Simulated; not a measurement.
BeB47N48: results and run times by method

The system is a supercell of composition BeB47N48. A run at the HSE06 level (96 atoms, 1×1×1 shifted k mesh) needed 20 s, on one NVIDIA GB200 GPU and 8 threads of an Arm Neoverse V2.

Cell: 96 atoms, edges of 7.623, 8.802 and 8.407 Å, angles of 90°, 5.88 Å³ per atom. Single point with forces, populations and analysis of states, run with an electronic-structure code. Settings: plane waves to 420 eV with PAW; a 1×1×1 shifted k mesh; spin-polarised; symmetry off. HSE06 took 20 s on one NVIDIA GB200 GPU and 8 threads of an Arm Neoverse V2. Result: gap 0.54 eV, largest force 0.177 eV/Å, net moment 1.00 μB.

At one k point in this cell, the results of HSE06 may be off.

Starting cell: 96 atoms, edges of 7.623, 8.802 and 8.407 Å, angles of 90°, 5.88 Å³ per atom. Its atoms' positions may differ from those above. Relaxation of the atoms, computed with an electronic-structure code. Further output: populations. Settings: plane waves to 420 eV with PAW; a 1×1×1 shifted k mesh; spin-polarised; symmetry off. PBEsol took 4.7 s on one NVIDIA GB200 GPU and 8 threads of an Arm Neoverse V2. Result: gap 0.09 eV, net moment 0.97 μB.

The HSE06 run was launched with:
    dft run in.yaml --threads 8 --pin off --max-ram 118750MiB --runs-dir r --events-out ev --progress --plain --backend cuda --devices 0, --max-vram 170GiB

Each time is the wall time of a single run on a shared host, where other jobs can slow it. Other jobs may have used the GPU too. The times of the program are those of a development build of December 2026. With spin, its times can include a search for a lower state. Gaps lie between the cell's highest filled and lowest empty level on the k mesh. The 1×1×1 mesh is coarse, and a denser one would cost more. Results belong to these settings; their convergence is not shown here.
